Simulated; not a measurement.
# Ba8Hf8O24F at 2 levels of theory: results, times and hardware

The system is a supercell of composition Ba8Hf8O24F. A run at the HSE06 level (41 atoms, 1×1×1 shifted k mesh) took 20 s, on one NVIDIA GB200 GPU and 8 threads of an Arm Neoverse V2.

Cell: 41 atoms, edges of 8.315 Å, angles of 90°, 14.02 Å³ per atom. Single points with forces, populations and analysis of states, computed with an electronic-structure code. Settings: a 1×1×1 shifted k mesh; spin-polarised; symmetry off. Each one ran with one NVIDIA GB200 GPU and 8 threads of an Arm Neoverse V2.

| Method | Basis | Gap (eV) | Largest force (eV/Å) | Net moment (μB) | Wall time |
| --- | --- | --- | --- | --- | --- |
| r²SCAN | PAW, 500 eV | 0.81 | 0.135 | 1.00 | 6.1 s |
| HSE06 | PAW, 420 eV | 1.24 | 0.334 | 1.00 | 20 s |

No ratio is drawn from the two times, since the runs differ in settings. At one k point in this cell, the results of HSE06 may be off.

The HSE06 run was launched with `dft run in.yaml --threads 8 --pin off --max-ram 118750MiB --runs-dir r --events-out ev --progress --plain --backend cuda --devices 0, --max-vram 170GiB`.

Times are wall-clock times, each measured once on a host shared with other jobs, which makes it rough. Other jobs may have used the GPU too. The program was a development build of December 2026, and later builds may differ in speed. With spin, its times can include a search for a lower state. Gaps lie between the cell's highest filled and lowest empty level on the k mesh. The 1×1×1 mesh is coarse, and a denser one would cost more. Results belong to these settings; their convergence is not shown here.
